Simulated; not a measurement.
# CH5BeFSi: results and run times by method

CH5BeFSi has 9 atoms, and is taken here as neutral and with spin multiplicity 1. A run at the r²SCAN-D4/def2-SVP level (80 basis functions) needed 2.5 s, on 1 thread of an Arm Neoverse V1. Every run below took under ten seconds.

Neighbour distances include: Si–F 1.63 Å, Si–C 1.74 Å, Be–F 1.76 Å, Si–H 1.44 Å. Single points, run with an electronic-structure code. Each one ran with 1 thread of an Arm Neoverse V1.

| Method | Basis | Energy (hartree) | Wall time | Notes |
| --- | --- | --- | --- | --- |
| r²SCAN-D4 | def2-SVP (80 functions) | −444.81940 | 2.5 s | no search from other starts |
| HF | STO-3G (29 functions) | −438.31925 | 0.16 s |  |

No cost ratio is given, since the runs differ in settings.

The r²SCAN-D4/def2-SVP run was launched with `dft run input.yaml --threads 1 --pin off --max-ram 2610MiB --events-out events.jsonl --progress --plain --runs-dir runs`.

Times are wall-clock times, each measured once on a shared host, where other jobs can slow it. The times of the program are those of a development build of December 2026. Unless noted, its times include a search for a lower state from other starts. The results hold for the settings shown, and need not be converged.
